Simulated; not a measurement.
How long does r²SCAN take for Pt3Ag?

The system is a crystal of composition Pt3Ag. A relaxation of cell and atoms at the r²SCAN level (8 atoms, 4×4×4 k mesh) needed 44 s, on 1 thread of a virtual AMD Turin (Zen 5). Every run below took under a minute.

Starting cell: 8 atoms, space group Pm-3n, edges of 4.945 Å, angles of 90°, 15.11 Å³ per atom. Relaxations of cell and atoms, run with an electronic-structure code. Settings: a 4×4×4 k mesh; no spin polarisation.

Method  Basis        Relaxed volume (Å³/atom)  Gap (eV)  Wall time  Hardware
PBE     PAW, 420 eV  16.66                     none      35 s       1 thread, Intel Xeon Platinum 8375C (Ice Lake)
r²SCAN  PAW, 500 eV  16.27                     none      44 s       1 thread, virtual AMD Turin (Zen 5)

No ratio is drawn from the two times, since the runs differ in hardware and settings.

The r²SCAN run was launched with:
    dft run input.yaml --threads 1 --pin off --max-ram 3072MiB --backend cpu --events-out ev --progress --plain --runs-dir out

Times are wall-clock times, each measured once on a shared host, where other jobs can slow it. The times of the program are those of a development build of December 2026. Results belong to these settings; their convergence is not shown here.
